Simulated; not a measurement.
# How long does PBE0 take for CH2BBrO?

CH2BBrO (SMILES OC=BBr) has 6 atoms, and is taken here as neutral and with spin multiplicity 1. A geometry optimisation at the PBE0-D4/def2-TZVP level (153 basis functions) needed 99 s, on 1 thread of an Arm Neoverse N1. Every run below took under five minutes.

Neighbour distances at the start include: B–Br 1.85 Å, C–O 1.38 Å, B–C 1.41 Å, O–H 0.97 Å. Geometry optimisations, run with an electronic-structure code. Settings: def2-TZVP (153 functions).

| Method | Energy (hartree) | Dipole (D) | Wall time | Hardware |
| --- | --- | --- | --- | --- |
| BHLYP-D4 | −2713.45893 | 1.68 | 45 s | 1 thread, AMD EPYC 7R13 (Zen 3) |
| PBE0-D4 | −2713.08111 | 1.64 | 99 s | 1 thread, Arm Neoverse N1 |

No ratio is drawn from the two times, since the runs differ in hardware.

The PBE0-D4 run was launched with `dft run input.yaml --threads 1 --pin off --max-ram 2560MiB --backend cpu --events-out ev --progress --plain --runs-dir out`.

Each time is the wall time of a single run on a shared host, where other jobs can slow it. The program was a development build of December 2026, and later builds may differ in speed. Unless noted, its times include a search for a lower state from other starts. The results hold for the settings shown, and need not be converged.
